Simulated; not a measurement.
# CH4BeGe at 3 levels of theory: results, times and hardware

CH4BeGe (SMILES [BeH][CH2][GeH]) has 7 atoms, and is taken here as neutral and with spin multiplicity 1. A run at the CCSD(T)/def2-TZVPP level (154 basis functions) took 29 s, on 2 threads of an Arm Neoverse V1. Every run below took under a minute.

Neighbour distances include: Ge–C 1.96 Å, Be–C 1.67 Å, Ge–H 1.60 Å, C–H 1.09 to 1.10 Å. Single points, computed with an electronic-structure code. Hardware for each run: 2 threads of an Arm Neoverse V1.

| Method | Basis | Energy (hartree) | Correlation energy (hartree) | HOMO–LUMO gap (eV) | Dipole (D) | Wall time | Notes |
| --- | --- | --- | --- | --- | --- | --- | --- |
| PBE0 | def2-TZVPD (149 functions) | −2131.88027 | – | 3.92 | 1.20 | 3.0 s | also forces |
| CCSD(T) | def2-TZVPP (154 functions) | −2130.70385 | −0.53482 | – | – | 29 s | 10 frozen orbitals |

No cost ratio is given, since the runs differ in settings.

Another geometry was used too. Neighbour distances include: Ge–C 2.00 Å, Be–C 1.70 Å, Ge–H 1.66 Å, C–H 1.09 Å. Single point, run with an electronic-structure code. Settings: def2-SVP (75 functions); no search from other starts. r²SCAN-D4 took 1.1 s on 2 threads of an Arm Neoverse V1. Result: energy −2131.84843 hartree.

The CCSD(T)/def2-TZVPP run was launched with `dft run input.yaml --threads 2 --pin off --max-ram 4350MiB --events-out events.jsonl --progress --plain --runs-dir runs`.

Times are wall-clock times, each measured once on a host shared with other jobs, which makes it rough. The times of the program are those of a development build of December 2026. Unless noted, its times include a search for a lower state from other starts. Results belong to these settings; their convergence is not shown here.
